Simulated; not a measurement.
# What PBEsol and HSE06 cost for Al33As31

The system is a supercell of composition Al33As31 with a charge of +1 per cell. A run at the HSE06 level (64 atoms, 1×1×1 shifted k mesh) took 42 s, on one NVIDIA GB200 GPU and 8 threads of an Arm Neoverse V2.

Cell: 64 atoms, edges of 11.348 Å, angles of 90°, 22.83 Å³ per atom. Single point with forces, populations and analysis of states, run with an electronic-structure code. Settings: plane waves to 420 eV with PAW; a 1×1×1 shifted k mesh; spin-polarised; symmetry off. HSE06 took 42 s on one NVIDIA GB200 GPU and 8 threads of an Arm Neoverse V2. Result: largest force 0.191 eV/Å.

At one k point in this cell, the results of HSE06 may be off.

Starting cell: 64 atoms, edges of 11.348 Å, angles of 90°, 22.83 Å³ per atom. Its atoms' positions may differ from those above. Relaxation of the atoms, computed with an electronic-structure code. Further output: populations. Settings: plane waves to 420 eV with PAW; a 1×1×1 shifted k mesh; spin-polarised; symmetry off. PBEsol took 5.6 s on one NVIDIA GB200 GPU and 8 threads of an Arm Neoverse V2. Result: gap 0.22 eV, net moment 3.00 μB.

The HSE06 run was launched with `dft run in.yaml --threads 8 --pin off --max-ram 118750MiB --runs-dir r --events-out ev --progress --plain --backend cuda --devices 0, --max-vram 170GiB`.

Each time is the wall time of a single run on a shared host, where other jobs can slow it. Other jobs may have used the GPU too. The times of the program are those of a development build of December 2026. With spin, its times can include a search for a lower state. Gaps lie between the cell's highest filled and lowest empty level on the k mesh. Results belong to these settings; their convergence is not shown here.
